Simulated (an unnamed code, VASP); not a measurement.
# The cost of calculations on AgI2

The system is a crystal of composition AgI2. A run at the r²SCAN level (3 atoms, 9×9×5 k mesh) finished in 17 min in VASP, with 1 MPI rank on an Intel Xeon Platinum 8481C (Sapphire Rapids).

Starting cell: 3 atoms, space group P-3m1, edges of 4.329, 4.329 and 5.940 Å, angles of 90°, 90° and 120°, 32.13 Å³ per atom. Relaxation of cell and atoms, run with the unnamed code. Settings: plane waves to 420 eV with PAW; a 6×6×4 k mesh; no spin polarisation; PBE. Result: relaxed volume 33.04 Å³/atom, no gap.

Another cell: 3 atoms, space group P-3m1, edges of 4.256, 4.256 and 6.977 Å, angles of 90°, 90° and 120°, 36.47 Å³ per atom. Single point with forces and stress, run with VASP 6.6.1. Settings: plane waves to 550 eV with PAW (Ag, I); a 9×9×5 k mesh; no spin polarisation. r²SCAN took 17 min with 1 MPI rank on an Intel Xeon Platinum 8481C (Sapphire Rapids). Result: no gap, pressure −1.9 GPa, largest force 0.301 eV/Å.

The time of r²SCAN includes a first step with PBE, which took 3.4 min.

Each step of the r²SCAN run was launched with `mpirun -np 1 vasp_std > vasp.out`.

Each time is the wall time of a single run on a shared host, where other jobs can slow it. Results belong to these settings; their convergence is not shown here.
